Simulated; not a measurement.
# How long does PBE0 take for SiHSeOF?

SiHSeOF (SMILES O[Si](F)=[Se]) has 5 atoms, and is taken here as neutral and with spin multiplicity 3, which need not be its ground state. A run at the PBE0/def2-TZVPD level (189 basis functions) finished in 1.8 min, on 1 thread of an Intel Xeon at 2.5 GHz (Skylake/Cascade Lake). Every run below took under five minutes.

Neighbour distances: Si–Se 2.06 Å, Si–F 1.62 Å, Si–O 1.64 Å, O–H 0.97 Å. Single point, run with an electronic-structure code. Settings: def2-TZVPD (189 functions); unrestricted. PBE0 took 1.8 min on 1 thread of an Intel Xeon at 2.5 GHz (Skylake/Cascade Lake). Result: energy −2866.21672 hartree.

Another geometry was used too. Neighbour distances: Si–Se 2.08 Å, Si–F 1.61 Å, Si–O 1.60 Å, O–H 0.96 Å. Single point, run with an electronic-structure code. Settings: def2-SVP (83 functions); unrestricted; no search from other starts. r²SCAN-D4 took 11 s on 1 thread of an Intel Xeon at 2.5 GHz (Skylake/Cascade Lake). Result: energy −2866.05028 hartree.

The PBE0/def2-TZVPD run was launched with `dft run input.yaml --threads 1 --pin off --max-ram 2610MiB --events-out events.jsonl --progress --plain --runs-dir runs`.

Times are wall-clock times, each measured once on a host shared with other jobs, which makes it rough. The times of the program are those of a development build of December 2026. Unless noted, its times include a search for a lower state from other starts. The results hold for the settings shown, and need not be converged.
